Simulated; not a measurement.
# CH2AlSi: results and run times by method

CH2AlSi has 5 atoms, and is taken here with a charge of −1 and with spin multiplicity 1. A run at the CCSD(T)/def2-TZVPPD level (167 basis functions) took 15 s, on 2 threads of an Arm Neoverse V1.

Neighbour distances: Si–C 1.68 Å, Al–C 1.84 Å, Si–H 1.51 Å. Single points, run with an electronic-structure code. Settings: def2-TZVPPD (167 functions). Each one ran with 2 threads of an Arm Neoverse V1.
- PBE-D4: 1.6 s; energy −570.85873 hartree
- r²SCAN-D4: 3.4 s; energy −571.10827 hartree
- B3LYP-D4: 2.4 s; energy −571.24415 hartree
- PBE0-D4: 2.1 s; energy −570.90219 hartree, HOMO–LUMO gap 3.21 eV
- ωB97M-V: 7.5 s; energy −571.12996 hartree
- CCSD(T) (11 frozen orbitals): 15 s; energy −570.21672 hartree, correlation energy −0.40779 hartree

At the same numerical settings on the same kind of machine, r²SCAN-D4 took about 2.1 times as long as PBE-D4, ωB97M-V about 4.7 times and CCSD(T) about 9.1 times.

The CCSD(T) run was launched with `dft run in.yaml --threads 2 --pin off --events-out ev --progress --plain --max-ram 4352MiB`.

Each time is the wall time of a single run on a host shared with other jobs, which makes it rough. The program was a development build of December 2026, and later builds may differ in speed. Unless noted, its times include a search for a lower state from other starts. The results hold for the settings shown, and need not be converged.
